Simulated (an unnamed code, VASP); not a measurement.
# ScHg3: results and run times by method

The system is a crystal of composition ScHg3.

Starting cell: 4 atoms, space group Pm-3m, edges of 4.358 Å, angles of 90°, 20.69 Å³ per atom. Relaxations of cell and atoms, computed with the unnamed code. Settings: a 4×4×4 k mesh; no spin polarisation.

| Method | Basis | Relaxed volume (Å³/atom) | Gap (eV) | Wall time | Hardware |
| --- | --- | --- | --- | --- | --- |
| PBE | PAW, 420 eV | 22.46 | none | 6.8 s | 1 thread, Intel Xeon 6975P-C (Granite Rapids) |
| r²SCAN | PAW, 500 eV | 21.76 | none | 19 s | 1 thread, virtual AMD Turin (Zen 5) |

No cost ratio is given, since the runs differ in hardware and settings.

Another cell: 4 atoms, space group Pm-3m, edges of 4.412 Å, angles of 90°, 21.47 Å³ per atom. Single point, run with VASP 6.6.1. Settings: plane waves to 400 eV with PAW (Hg, Sc_sv); a 3×3×3 k mesh; no spin polarisation; HSE06 with 1 MPI rank on an Intel Xeon Platinum 8375C (Ice Lake). Result: no gap, pressure 2.7 GPa.

HSE06 includes a first step with PBE.

Each step of the HSE06 run was launched with `mpirun -np 1 vasp_std > vasp.out`.

Times are wall-clock times, each measured once on a host shared with other jobs, which makes it rough. The unnamed code was a development build of December 2026, and later builds may differ in speed. The 3×3×3 mesh is coarse, and a denser one would cost more. The results hold for the settings shown, and need not be converged.
